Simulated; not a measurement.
# CH4S2Se: results and run times by method

CH4S2Se (SMILES CS[Se]S) has 8 atoms, and is taken here as neutral and with spin multiplicity 3, which need not be its ground state. A run at the PBE0/def2-TZVPD level (222 basis functions) needed 61 s, on 2 threads of an Intel Xeon at 2.7 GHz. Every run below took under five minutes.

Neighbour distances: Se–S 2.20 to 2.22 Å, C–S 1.81 Å, S–H 1.35 Å, C–H 1.09 to 1.10 Å. Single point, computed with an electronic-structure code. Settings: def2-TZVPD (222 functions); unrestricted. PBE0 took 61 s on 2 threads of an Intel Xeon at 2.7 GHz. Result: energy −3237.78221 hartree.

Another geometry was used too. Neighbour distances: Se–S 2.17 to 2.20 Å, C–S 1.83 Å, S–H 1.34 Å, C–H 1.08 to 1.09 Å. Single point, computed with an electronic-structure code. Settings: def2-SVP (102 functions); unrestricted; no search from other starts. r²SCAN-D4 took 3.3 s on 2 threads of an Intel Xeon at 2.7 GHz. Result: energy −3237.67941 hartree.

The PBE0/def2-TZVPD run was launched with `dft run input.yaml --threads 2 --pin off --max-ram 4350MiB --events-out events.jsonl --progress --plain --runs-dir runs`.

Each time is the wall time of a single run on a shared host, where other jobs can slow it. The times of the program are those of a development build of December 2026. Unless noted, its times include a search for a lower state from other starts. The results hold for the settings shown, and need not be converged.
